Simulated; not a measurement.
# How long does RPA@PBE take for PtAg6?

PtAg6 has 7 atoms, and is taken here with a charge of −1 and with spin multiplicity 2. A run at the RPA@PBE/def2-TZVPD level (283 basis functions) needed 75 s, on 4 threads of an Arm Neoverse V1, building on an earlier run.

Neighbour distances: Pt–Ag 2.64 to 2.66 Å, Ag–Ag 2.70 to 3.04 Å. Single points, run with an electronic-structure code. Settings: def2-TZVPD (283 functions); unrestricted; no search from other starts; core potential; started from an earlier run. Each run used 4 threads of an Arm Neoverse V1.

| Method | Energy (hartree) | Correlation energy (hartree) | Wall time | Notes |
| --- | --- | --- | --- | --- |
| PBE-D4 | −1001.71331 | – | 24 s | also forces |
| r²SCAN-D4 | −1001.91190 | – | 2.2 min |  |
| PBE0-D4 | −1001.50107 | – | 54 s |  |
| MP2 | −998.67372 | −3.45273 | 64 s | no frozen orbitals |
| RPA@PBE | −999.49549 | −4.46549 | 75 s | no frozen orbitals |

No ratio to PBE-D4 is drawn for the higher levels, since the runs differ in settings. ⟨S²⟩ of the unrestricted determinant reaches 1.00, against 0.75 for a pure spin state.

The RPA@PBE run was launched with `dft run in.yaml --threads 4 --pin off --events-out ev --progress --plain --max-ram 4787MiB`.

Each time is the wall time of a single run on a shared host, where other jobs can slow it. The times of the program are those of a development build of December 2026. The results hold for the settings shown, and need not be converged.
